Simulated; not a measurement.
# The cost of calculations on InB10

InB10 has 11 atoms, and is taken here with a charge of +1 and with spin multiplicity 1. A run at the CCSD(T)/def2-SVP level (166 basis functions) needed 32 s, on 4 threads of an Intel Xeon Platinum 8581C (Emerald Rapids), building on an earlier run. Every run below took under a minute.

Neighbour distances: In–B 2.59 Å, B–B 1.59 to 1.81 Å. Single points, run with an electronic-structure code. Settings: no search from other starts; core potential; started from an earlier run.

| Method | Basis | Energy (hartree) | Correlation energy (hartree) | HOMO–LUMO gap (eV) | Wall time | Hardware | Notes |
| --- | --- | --- | --- | --- | --- | --- | --- |
| PBE-D4 | def2-TZVP (360 functions) | −437.91982 | – | 1.37 | 4.2 s | 4 threads, Intel Xeon Platinum 8581C (Emerald Rapids) |  |
| r²SCAN-D4 | def2-TZVP (360 functions) | −438.19187 | – | 1.51 | 7.0 s | 4 threads, Intel Xeon Platinum 8581C (Emerald Rapids) |  |
| HF | def2-TZVP (360 functions) | −435.58696 | – | 7.03 | 9.0 s | 4 threads, Intel Xeon Platinum 8581C (Emerald Rapids) |  |
| PBE0-D4 | def2-TZVP (360 functions) | −437.93790 | – | 2.72 | 17 s | 4 threads, Arm Neoverse V2 |  |
| r²SCANh-D4 | def2-TZVP (360 functions) | −438.16457 | – | 2.03 | 9.5 s | 4 threads, Intel Xeon Platinum 8581C (Emerald Rapids) |  |
| ωB97X-V | def2-TZVP (360 functions) | −438.14999 | – | 6.35 | 16 s | 4 threads, Intel Xeon Platinum 8581C (Emerald Rapids) |  |
| MP2 | def2-TZVP (360 functions) | −436.83159 | −1.24461 | – | 11 s | 4 threads, Intel Xeon Platinum 8581C (Emerald Rapids) | 14 frozen orbitals |
| RPA@PBE | def2-TZVP (360 functions) | −437.41017 | −1.91500 | – | 14 s | 4 threads, Intel Xeon Platinum 8581C (Emerald Rapids) | 14 frozen orbitals |
| CCSD(T) | def2-SVP (166 functions) | −436.32973 | −1.00014 | – | 32 s | 4 threads, Intel Xeon Platinum 8581C (Emerald Rapids) | 14 frozen orbitals |

No ratio to PBE-D4/def2-TZVP is drawn for the higher levels, because of different hardware or settings or a start from an earlier run.

The CCSD(T)/def2-SVP run was launched with `dft run in.yaml --threads 4 --pin off --events-out ev --progress --plain --max-ram 4787MiB`.

Each time is the wall time of a single run on a host shared with other jobs, which makes it rough. The times of the program are those of a development build of December 2026. Results belong to these settings; their convergence is not shown here.
